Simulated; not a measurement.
# What HF and r²SCAN cost for C2H6ClNZn

C2H6ClNZn has 11 atoms, and is taken here as neutral and with spin multiplicity 1. A run at the r²SCAN-D4/def2-SVP level (121 basis functions) needed 2.5 s, on 2 threads of an Arm Neoverse V2. Every run below took under ten seconds.

Neighbour distances include: Zn–Cl 2.66 Å, Zn–N 1.80 Å, C–Cl 1.77 Å, C–N 1.41 Å. Single points, run with an electronic-structure code. Each one ran with 2 threads of an Arm Neoverse V2.
- r²SCAN-D4 (def2-SVP, 121 functions; no search from other starts): 2.5 s; energy −2373.41910 hartree, HOMO–LUMO gap 0.59 eV
- HF (STO-3G, 48 functions): 1.9 s; energy −2343.85443 hartree

No cost ratio is given, since the runs differ in settings.

The r²SCAN-D4/def2-SVP run was launched with `dft run input.yaml --threads 2 --pin off --max-ram 5220MiB --events-out events.jsonl --progress --plain --runs-dir runs`.

Times are wall-clock times, each measured once on a host shared with other jobs, which makes it rough. The program was a development build of December 2026, and later builds may differ in speed. Unless noted, its times include a search for a lower state from other starts. The results hold for the settings shown, and need not be converged.
